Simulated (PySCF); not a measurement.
# The cost of calculations on C6H7N

C6H7N (SMILES C#CC1CCC=N1) has 14 atoms, and is taken here as neutral and with spin multiplicity 1. An NMR calculation at the PBE0/pcSseg-1 level (154 basis functions) took 33 s in PySCF, on 1 thread of an Arm Neoverse N1. Every run below took under five minutes.

Neighbour distances: C–N 1.26 to 1.45 Å, C–C 1.20 to 1.56 Å, C–H 1.05 to 1.10 Å. NMR calculations with field gradients and fields on a grid, run with PySCF 2.14.0 (with in-house routines). Settings: density fitting. Each one ran with 1 thread of an Arm Neoverse N1.

| Method | Basis | Mean C shielding (ppm) | Mean H shielding (ppm) | HOMO–LUMO gap (eV) | Wall time | Notes |
| --- | --- | --- | --- | --- | --- | --- |
| OPBE | Sadlej pVTZ (231 functions) | 120.3 | 28.29 | 4.87 | 1.8 min | also a triplet excitation |
| PBE0 | pcSseg-1 (154 functions) | 107.0 | 28.30 | 7.45 | 33 s |  |

No cost ratio is given, since the runs differ in settings.

Times are wall-clock times, each measured once on a shared host, where other jobs can slow it. The results hold for the settings shown, and need not be converged.
